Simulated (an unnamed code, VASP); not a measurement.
# What HSE06 cost for K32F31

The system is a supercell of composition K32F31 with a charge of +1 per cell. A run at the HSE06 level (63 atoms, 1×1×1 shifted k mesh) took 24 s in the unnamed code, on one NVIDIA GB300 GPU and 8 threads of an Arm Neoverse V2.

Cell: 63 atoms, edges of 10.612 Å, angles of 90°, 18.97 Å³ per atom. Single point with forces, populations and analysis of states, run with the unnamed code. Settings: plane waves to 420 eV with PAW; a 1×1×1 shifted k mesh; no spin polarisation; symmetry off. HSE06 took 24 s on one NVIDIA GB300 GPU and 8 threads of an Arm Neoverse V2. Result: gap 7.37 eV, largest force 0.056 eV/Å.

The cell is the same as above. Single point with forces and stress, run with VASP 6.6.1. Settings: plane waves to 520 eV with PAW (F, K_sv); a 1×1×1 shifted k mesh; no spin polarisation; symmetry off. PBEsol result: largest force 0.021 eV/Å.

The HSE06 run was launched with `dft run in.yaml --threads 8 --pin off --max-ram 118750MiB --runs-dir r --events-out ev --progress --plain --backend cuda --devices 0,`.

Times are wall-clock times, each measured once on a host shared with other jobs, which makes it rough. Other jobs may have used the GPU too. The unnamed code was a development build of December 2026, and later builds may differ in speed. Gaps lie between the cell's highest filled and lowest empty level on the k mesh. Results belong to these settings; their convergence is not shown here.
